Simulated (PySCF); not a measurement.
# How long does PBE0 take for C5H5ClNPS?

C5H5ClNPS (SMILES CSc1ccnc(Cl)p1) has 14 atoms, and is taken here as neutral and with spin multiplicity 1. An NMR calculation at the PBE0/pcSseg-1 level (199 basis functions) finished in 30 s in PySCF, on 1 thread of an Arm Neoverse V2. Every run below took under a minute.

Neighbour distances include: C–Cl 1.73 Å, C–S 1.75 to 1.81 Å, C–P 1.75 to 1.76 Å, C–N 1.30 to 1.33 Å. NMR calculations, computed with PySCF 2.14.0 (with in-house routines). Settings: density fitting. Hardware for each run: 1 thread of an Arm Neoverse V2.
- PW91 (6-31G*, 148 functions): 46 s; mean C shielding 66.0 ppm, mean H shielding 27.88 ppm, HOMO–LUMO gap 3.17 eV
- revPBE (pcSseg-1, 199 functions; also field gradients, a triplet excitation and fields on a grid): 36 s; mean C shielding 48.5 ppm, mean H shielding 27.14 ppm, HOMO–LUMO gap 3.12 eV
- PBE0 (pcSseg-1, 199 functions; also field gradients and a triplet excitation): 30 s; mean C shielding 47.6 ppm, mean H shielding 26.99 ppm, HOMO–LUMO gap 4.83 eV

No ratio to PW91/6-31G* is drawn for PBE0/pcSseg-1, since the runs differ in settings.

Times are wall-clock times, each measured once on a shared host, where other jobs can slow it. The results hold for the settings shown, and need not be converged.
